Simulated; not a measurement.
# How long does r²SCAN take for CuGePHF?

CuGePHF (SMILES [F][GeH+][P][Cu]) has 5 atoms, and is taken here with a charge of +1 and with spin multiplicity 2. A run at the r²SCAN-D4/def2-SVP level (100 basis functions) took 2.4 s, on 2 threads of an Intel Xeon 6975P-C (Granite Rapids).

Neighbour distances: Ge–P 2.26 Å, Cu–P 2.31 Å, Ge–F 1.77 Å, Ge–H 1.57 Å. Single points, run with an electronic-structure code. Settings: unrestricted. Hardware for each run: 2 threads of an Intel Xeon 6975P-C (Granite Rapids).

| Method | Basis | Energy (hartree) | Wall time | Notes |
| --- | --- | --- | --- | --- |
| r²SCAN-D4 | def2-SVP (100 functions) | −4158.28403 | 2.4 s | no search from other starts |
| HF | STO-3G (51 functions) | −4107.59562 | 24 s |  |

No cost ratio is given, since the runs differ in settings. ⟨S²⟩ of the unrestricted determinant reaches 2.21, against 0.75 for a pure spin state.

The r²SCAN-D4/def2-SVP run was launched with `dft run input.yaml --threads 2 --pin off --max-ram 4350MiB --events-out events.jsonl --progress --plain --runs-dir runs`.

Times are wall-clock times, each measured once on a host shared with other jobs, which makes it rough. The program was a development build of December 2026, and later builds may differ in speed. Unless noted, its times include a search for a lower state from other starts. Results belong to these settings; their convergence is not shown here.
